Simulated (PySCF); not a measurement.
# The cost of calculations on BiH6O3

BiH6O3 has 10 atoms, and is taken here with a charge of +3 and with spin multiplicity 1. A run at the B3LYP level (98 basis functions) needed 6.7 s in PySCF, on 2 threads of an Intel Xeon Platinum 8488C (Sapphire Rapids), building on an earlier run. Every run below took under ten seconds.

Neighbour distances: Bi–O 2.31 Å, O–H 0.99 Å. Single points with forces, run with PySCF 2.14.0. Settings: Bi def2-SVP with ECP60, O def2-SVP, H def2-SVP (98 functions); density fitting; started from an earlier run. Hardware for each run: 2 threads of an Intel Xeon Platinum 8488C (Sapphire Rapids).

| Method | Energy (hartree) | HOMO–LUMO gap (eV) | Wall time |
| --- | --- | --- | --- |
| B3LYP | −442.50729 | 4.76 | 6.7 s |
| CAM-B3LYP | −442.32075 | 7.71 | 8.5 s |

No ratio is drawn from the two times, because of a start from an earlier run.

The B3LYP run was launched with `OMP_NUM_THREADS=2 python run.py`.

Times are wall-clock times, each measured once on a shared host, where other jobs can slow it. The results hold for the settings shown, and need not be converged.
